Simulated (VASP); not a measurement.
# The cost of calculations on Co3GaN

The system is a periodic cell of composition Co3GaN. A run at the r²SCAN level (5 atoms, 5×5×5 shifted k mesh) took 12 min in VASP, with 1 MPI rank on an Intel Xeon.

Cell: 5 atoms, space group P1, edges of 3.719, 3.709 and 3.727 Å, angles of 90.1°, 89.5° and 89.8°, 10.28 Å³ per atom. Single points with forces, stress and populations, computed with VASP 6.6.1. Settings: a 5×5×5 shifted k mesh; spin-polarised.
- PBE (plane waves to 520 eV with PAW (Co, Ga_d, N)): 2.5 min with 1 MPI rank on an Intel Xeon Platinum 8559C (Emerald Rapids); no gap, pressure 13.2 GPa, largest force 5.054 eV/Å, net moment 2.14 μB
- r²SCAN (plane waves to 660 eV with PAW (Co, Ga_d, N)): 12 min with 1 MPI rank on an Intel Xeon; no gap, pressure 10.1 GPa, largest force 5.369 eV/Å, net moment 3.17 μB

No cost ratio is given, since the runs differ in hardware and settings. The forces show that the atoms are well away from equilibrium. The time of r²SCAN includes a first step with PBE, which took 4.2 min.

Each step of the r²SCAN run was launched with `mpirun -np 1 vasp_std > vasp.out`.

Times are wall-clock times, each measured once on a host shared with other jobs, which makes it rough. Results belong to these settings; their convergence is not shown here.
